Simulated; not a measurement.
# The cost of calculations on GaSiH2SF2

GaSiH2SF2 (SMILES F[SiH2][S][Ga][F]) has 7 atoms, and is taken here as neutral and with spin multiplicity 2. A run at the CCSD(T)/def2-SVP level (106 basis functions) needed 44 s, on 2 threads of an Arm Neoverse V2. Every run below took under a minute.

Neighbour distances include: Ga–S 2.30 Å, Ga–F 1.79 Å, Si–S 2.11 Å, Si–F 1.67 Å. Single points, computed with an electronic-structure code. Settings: unrestricted. Hardware for each run: 2 threads of an Arm Neoverse V2.

| Method | Basis | Energy (hartree) | Correlation energy (hartree) | Dipole (D) | Wall time | Notes |
| --- | --- | --- | --- | --- | --- | --- |
| PBE0 | def2-TZVPD (241 functions) | −2812.97772 | – | 2.18 | 23 s | also forces |
| MP2 | def2-TZVPP (222 functions) | −2811.01586 | −0.99223 | – | 12 s | 21 frozen orbitals |
| CCSD(T) | def2-SVP (106 functions) | −2810.09645 | −0.82376 | – | 44 s | 21 frozen orbitals |

No ratio to PBE0/def2-TZVPD is drawn for MP2/def2-TZVPP or CCSD(T)/def2-SVP, since the runs differ in settings.

Another geometry was used too. Neighbour distances include: Ga–S 2.50 Å, Ga–F 1.80 Å, Si–S 2.12 Å, Si–F 1.64 Å. Single point, computed with an electronic-structure code. Settings: def2-SVP (106 functions); unrestricted; no search from other starts. r²SCAN-D4 took 5.4 s on 2 threads of an Arm Neoverse V2. Result: energy −2812.79045 hartree.

The CCSD(T)/def2-SVP run was launched with `dft run input.yaml --threads 2 --pin off --max-ram 4350MiB --events-out events.jsonl --progress --plain --runs-dir runs`.

Times are wall-clock times, each measured once on a host shared with other jobs, which makes it rough. The times of the program are those of a development build of December 2026. Unless noted, its times include a search for a lower state from other starts. Results belong to these settings; their convergence is not shown here.
